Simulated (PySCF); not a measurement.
# What revPBE and r²SCAN cost for SmH2OBr3

SmH2OBr3 has 7 atoms, and is taken here with a charge of −1 and with spin multiplicity 1. A run at the r²SCAN level (151 basis functions) took 17 s in PySCF, on 4 threads of an Intel Xeon at 2.7 GHz, building on an earlier run.

Neighbour distances: Sm–Br 2.91 to 2.96 Å, Sm–O 2.61 Å, Sm–H 2.79 to 2.80 Å, O–H 0.98 Å. Single points with forces, computed with PySCF 2.14.0. Settings: Sm lcecp-0-SVP with ECP52, Br def2-SVP, O def2-SVP, H def2-SVP (151 functions); density fitting; 6 f electrons in the core, outside the multiplicity; started from an earlier run. Hardware for each run: 4 threads of an Intel Xeon at 2.7 GHz.
- revPBE: 17 s; energy −7826.46277 hartree, HOMO–LUMO gap 4.27 eV
- r²SCAN: 17 s; energy −7827.08389 hartree, HOMO–LUMO gap 5.01 eV

No ratio is drawn from the two times, because of a start from an earlier run.

The r²SCAN run was launched with `OMP_NUM_THREADS=4 python run.py`.

Each time is the wall time of a single run on a host shared with other jobs, which makes it rough. The results hold for the settings shown, and need not be converged.
